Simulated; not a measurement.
# What PBE and PBE0 cost for Al3Sb3H12

Al3Sb3H12 has 18 atoms, and is taken here with a charge of −1 and with spin multiplicity 2. A run at the PBE0-D4/def2-SVP level (192 basis functions) finished in 18 s, on 4 threads of an Arm Neoverse V1. Every run below took under a minute.

Neighbour distances include: Sb–Sb 2.85 Å, Al–Sb 2.68 to 3.22 Å, Al–Al 2.66 Å, Sb–H 1.74 to 1.84 Å. Single points, run with an electronic-structure code. Settings: def2-SVP (192 functions); unrestricted; no search from other starts; core potential. Hardware for each run: 4 threads of an Arm Neoverse V1.
- PBE-D4 (started from an earlier run): 18 s; energy −1454.61643 hartree
- PBE0-D4: 18 s; energy −1454.73727 hartree
- r²SCAN0-D4 (started from an earlier run): 23 s; energy −1455.15576 hartree

No ratio to PBE-D4 is drawn for PBE0-D4 or r²SCAN0-D4, because of different settings or a start from an earlier run. The highest filled level lies above zero in at least one run, where the extra charge is then held only by the finite basis.

The PBE0-D4 run was launched with `dft run in.yaml --threads 4 --pin off --events-out ev --progress --plain --max-ram 4787MiB`.

Times are wall-clock times, each measured once on a host shared with other jobs, which makes it rough. The times of the program are those of a development build of December 2026. Results belong to these settings; their convergence is not shown here.
